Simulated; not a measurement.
Timings for Ti5H14O17: PBE, PBE0 and more

Ti5H14O17 has 36 atoms, and is taken here with a charge of +1 and with spin multiplicity 2. A run at the PBE0-D4/def2-TZVP level (836 basis functions) took 18 s, on one NVIDIA H100 GPU and 2 threads of an AMD EPYC 7R13 (Zen 3). Every run below took under a minute.

Neighbour distances: Ti–Ti 3.11 to 3.86 Å, Ti–O 1.76 to 2.57 Å, Ti–H 2.32 Å, O–H 0.97 to 1.01 Å. Single points, run with an electronic-structure code. Settings: def2-TZVP (836 functions); unrestricted; no search from other starts; density fitting. Hardware for each run: one NVIDIA H100 GPU and 2 threads of an AMD EPYC 7R13 (Zen 3).

Method   Energy (hartree)  Wall time  Notes
PBE-D4   −5533.74043       15 s       started from an earlier run
HF       −5524.11099       9.0 s      started from an earlier run
PBE0-D4  −5533.64298       18 s

No ratio to PBE-D4 is drawn for PBE0-D4, since the runs differ in settings.

The PBE0-D4 run was launched with:
    dft run in.yaml --threads 2 --pin off --events-out ev --progress --plain --max-ram 22528MiB --backend cuda --devices 0, --max-vram 18GiB

Each time is the wall time of a single run on a shared host, where other jobs can slow it. Other jobs may have used the GPU too. The times of the program are those of a development build of December 2026. The results hold for the settings shown, and need not be converged.
